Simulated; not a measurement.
The cost of calculations on Al2O3

The system is a crystal of composition Al2O3. A run at the r²SCAN level (10 atoms, 11×9×5 k mesh) finished in 41 s, on 4 threads of an Arm Neoverse V2.

Cell: 10 atoms, space group Pmn2_1, edges of 2.789, 3.401 and 7.076 Å, angles of 90°, 6.71 Å³ per atom. Single points with forces, stress, populations, fields on a grid and field gradients, computed with an electronic-structure code. Settings: an 11×9×5 k mesh; no spin polarisation. Hardware for each run: 4 threads of an Arm Neoverse V2.

Method  Basis        Gap (eV)  Pressure (GPa)  Largest force (eV/Å)  Wall time
LDA     PAW, 420 eV  5.74      96.2            0.207                 16 s
PBEsol  PAW, 420 eV  5.70      106.8           0.046                 17 s
r²SCAN  PAW, 500 eV  6.72      107.8           0.278                 41 s

No ratio to LDA is drawn for r²SCAN, since the runs differ in settings.

The r²SCAN run was launched with:
    dft run input.yaml --threads 4 --pin off --max-ram 8192MiB --backend cpu --events-out ev --progress --plain --runs-dir out

Each time is the wall time of a single run on a host shared with other jobs, which makes it rough. The times of the program are those of a development build of December 2026. Gaps are read on the k mesh, which can miss the band edges. Results belong to these settings; their convergence is not shown here.
